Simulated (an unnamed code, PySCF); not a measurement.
# How long does CCSD(T) take for BH2OCl3?

BH2OCl3 has 7 atoms, and is taken here as neutral and with spin multiplicity 1. A run at the CCSD(T)/def2-TZVPP level (216 basis functions) needed 32 s in the unnamed code, on 4 threads of an AMD EPYC 9R45 (Zen 5).

Neighbour distances: B–Cl 1.74 to 1.75 Å, B–O 1.35 Å, Cl–H 1.29 Å, O–H 0.96 Å. No bond of normal length joins BHOCl2 and HCl, which come within 2.00 Å. The geometry need not be a minimum. Single points, computed with the unnamed code. Each run used 4 threads of an AMD EPYC 9R45 (Zen 5).

| Method | Basis | Energy (hartree) | Correlation energy (hartree) | HOMO–LUMO gap (eV) | Wall time | Notes |
| --- | --- | --- | --- | --- | --- | --- |
| LDA | def2-TZVPP (216 functions) | −1476.82829 | – | – | 0.55 s |  |
| PBE-D4 | def2-TZVPP (216 functions) | −1481.43252 | – | – | 0.80 s |  |
| B97M-V | def2-TZVPP (216 functions) | −1481.74362 | – | – | 2.6 s |  |
| r²SCAN-D4 | def2-TZVPP (216 functions) | −1481.96932 | – | – | 1.4 s |  |
| HF | STO-3G (39 functions) | −1463.23702 | – | – | 0.10 s |  |
| B3LYP-D4 | def2-TZVPP (216 functions) | −1482.16971 | – | – | 1.2 s |  |
| PBE0-D4 | def2-TZVPP (216 functions) | −1481.54759 | – | 8.17 | 1.4 s |  |
| ωB97M-V | def2-TZVPP (216 functions) | −1482.01139 | – | – | 2.9 s |  |
| B2PLYP | def2-TZVPP (216 functions) | −1481.65067 | – | – | 2.0 s | 17 frozen orbitals |
| MP2 | def2-QZVPP (384 functions) | −1480.49074 | −1.00422 | – | 6.5 s | 17 frozen orbitals |
| RPA@PBE | def2-TZVPP (216 functions) | −1480.86587 | −1.47866 | – | 1.9 s | 17 frozen orbitals |
| CCSD(T) | def2-TZVPP (216 functions) | −1480.45508 | −1.01134 | – | 32 s | 17 frozen orbitals |

On like hardware and at like settings, B2PLYP/def2-TZVPP took about 0.77 times as long as B97M-V/def2-TZVPP, RPA@PBE/def2-TZVPP about 0.73 times and CCSD(T)/def2-TZVPP about 12 times. A ratio under one can come from fewer iterations or a quieter host. No ratio to B97M-V/def2-TZVPP is drawn for MP2/def2-QZVPP, since the runs differ in settings.

Another geometry was used too. Neighbour distances: B–Cl 1.75 to 2.24 Å, B–O 1.48 Å, Cl–H 1.53 Å, O–H 0.97 Å. The geometry comes from a search for a transition state. Single points, computed with PySCF 2.14.0. Settings: def2-TZVPP (216 functions); density fitting. Hardware for each run: 2 threads of an Intel Xeon 6975P-C (Granite Rapids).

| Method | Energy (hartree) | Correlation energy (hartree) | HOMO–LUMO gap (eV) | Dipole (D) | Notes |
| --- | --- | --- | --- | --- | --- |
| PBE-D4 | −1481.39808 | – | 5.69 | 2.73 |  |
| r²SCAN-D4 | −1481.93156 | – | 6.35 | 2.85 |  |
| PBE0-D4 | −1481.50855 | – | 8.09 | 2.84 |  |
| PBE-QIDH | −1481.23915 | – | – | – | 17 frozen orbitals |
| MP2 | −1480.31963 | −0.94602 | – | – | 17 frozen orbitals |
| CCSD(T) | −1480.40916 | −1.03555 | – | – | 17 frozen orbitals |

MP2 gives 91 % of the correlation energy of CCSD(T).

The CCSD(T)/def2-TZVPP (unnamed code) run was launched with `dft run in.yaml --threads 4 --pin off --events-out ev --progress --plain --max-ram 9574MiB`.

Times are wall-clock times, each measured once on a host shared with other jobs, which makes it rough. The unnamed code was a development build of December 2026, and later builds may differ in speed. Unless noted, its times include a search for a lower state from other starts. Results belong to these settings; their convergence is not shown here.
